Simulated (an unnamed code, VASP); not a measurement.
# How long does r²SCAN take for Li4WO5?

The system is a crystal of composition Li4WO5. A relaxation of cell and atoms at the r²SCAN+rVV10 level (10 atoms, 6×6×6 k mesh) needed 64 s in the unnamed code, on 4 threads of an Arm Neoverse V2.

Starting cell: 10 atoms, space group I4, edges of 5.067 Å, angles of 99.4°, 99.4° and 132.3°, 8.80 Å³ per atom. Relaxation of cell and atoms, computed with the unnamed code. Settings: plane waves to 500 eV with PAW; a 6×6×6 k mesh; no spin polarisation. r²SCAN+rVV10 took 64 s on 4 threads of an Arm Neoverse V2. Result: relaxed volume 8.69 Å³/atom, gap 3.66 eV.

The cell is the same as at the start above. Single point with forces, stress and fields on a grid, computed with VASP 6.6.1. Settings: plane waves to 750 eV with PAW (Li_sv, O, W_sv); a 6×6×6 k mesh; no spin polarisation; PBEsol. Result: gap 3.25 eV, pressure 1.1 GPa, largest force 0.284 eV/Å.

The r²SCAN+rVV10 run was launched with `dft run input.yaml --threads 4 --pin off --max-ram 4608MiB --backend cpu --events-out ev --progress --plain --runs-dir out`.

Times are wall-clock times, each measured once on a shared host, where other jobs can slow it. The times of the unnamed code are those of a development build of December 2026. Gaps are read on the k mesh, which can miss the band edges. Results belong to these settings; their convergence is not shown here.
